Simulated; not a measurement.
# How long does B3LYP take for HfNH3OCl2?

HfNH3OCl2 has 8 atoms, and is taken here as neutral and with spin multiplicity 1. A geometry optimisation at the B3LYP-D4/def2-SVP level (111 basis functions) took 19 s, on 4 threads of an Arm Neoverse V1. Every run below took under a minute.

Neighbour distances at the start include: Hf–Cl 2.52 Å, Hf–O 2.07 Å, Hf–N 2.21 Å, O–H 1.01 Å. Geometry optimisation, run with an electronic-structure code. Settings: def2-SVP (111 functions); core potential. B3LYP-D4 took 19 s on 4 threads of an Arm Neoverse V1. Result: energy −1100.14481 hartree, dipole 3.55 D.

Neighbour distances at the start include: Hf–Cl 2.52 Å, Hf–O 2.07 Å, Hf–N 2.21 Å, O–H 1.01 Å. Geometry optimisation, run with an electronic-structure code. Settings: def2-SVP (111 functions); core potential. PBE-D4 took 24 s on 4 threads of an Intel Xeon 6975P-C (Granite Rapids). Result: energy −1099.59133 hartree, dipole 3.52 D.

The B3LYP-D4 run was launched with `dft run input.yaml --threads 4 --pin off --max-ram 5120MiB --backend cpu --events-out ev --progress --plain --runs-dir out`.

Times are wall-clock times, each measured once on a shared host, where other jobs can slow it. The times of the program are those of a development build of December 2026. Unless noted, its times include a search for a lower state from other starts. Results belong to these settings; their convergence is not shown here.
